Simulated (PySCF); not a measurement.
# The cost of calculations on CCl2FGeN

The system is CCl2FGeN in a periodic box. A run at the G₀W₀@PBE0 level (6 atoms, 1×1×1 k mesh) took 46 s in PySCF, on 2 threads of an Intel Xeon at 2.7 GHz, building on an earlier run. Every run below took under five minutes.

Cell: 6 atoms, edges of 13.000 Å, angles of 90°. Single points, computed with PySCF 2.14.0. Settings: Gaussian basis def2-svp (all-electron); a 1×1×1 k mesh; no spin polarisation; integrals read from an earlier run. Each one ran with 2 threads of an Intel Xeon at 2.7 GHz.

| Method | Gap (eV) | Correlation energy (eV/atom) | Wall time | Notes |
| --- | --- | --- | --- | --- |
| RPA@PBE | – | −6.242 | 68 s | 22 frozen bands; time includes a second solve with a finite-size correction |
| G₀W₀@PBE0 | 13.35 | – | 46 s | 22 frozen bands |

No cost ratio is given, because of a start from an earlier run. The 13.35 eV of G₀W₀@PBE0 is a quasiparticle gap; its starting point has 8.53 eV.

The G₀W₀@PBE0 run was launched with `OMP_NUM_THREADS=2 python -u run.py > log`.

Times are wall-clock times, each measured once on a host shared with other jobs, which makes it rough. Gaps lie between the cell's highest filled and lowest empty level on the k mesh. Results belong to these settings; their convergence is not shown here.
